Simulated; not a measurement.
# CHBeGeO: results and run times by method

CHBeGeO has 5 atoms, and is taken here with a charge of +1 and with spin multiplicity 3, which need not be its ground state. A run at the r²SCAN-D4/def2-SVP level (74 basis functions) finished in 3.3 s, on 2 threads of an Intel Xeon at 2.5 GHz (Skylake/Cascade Lake). Every run below took under ten seconds.

Neighbour distances include: Ge–O 1.90 Å, Be–Ge 2.51 Å, C–O 1.22 Å, Be–C 1.70 Å. Single points, computed with an electronic-structure code. Settings: unrestricted. Hardware for each run: 2 threads of an Intel Xeon at 2.5 GHz (Skylake/Cascade Lake).

| Method | Basis | Energy (hartree) | Wall time | Notes |
| --- | --- | --- | --- | --- |
| r²SCAN-D4 | def2-SVP (74 functions) | −2204.80624 | 3.3 s | no search from other starts |
| HF | STO-3G (34 functions) | −2177.70892 | 2.0 s |  |

No ratio is drawn from the two times, since the runs differ in settings.

The r²SCAN-D4/def2-SVP run was launched with `dft run input.yaml --threads 2 --pin off --max-ram 4350MiB --events-out events.jsonl --progress --plain --runs-dir runs`.

Times are wall-clock times, each measured once on a shared host, where other jobs can slow it. The program was a development build of December 2026, and later builds may differ in speed. Unless noted, its times include a search for a lower state from other starts. The results hold for the settings shown, and need not be converged.
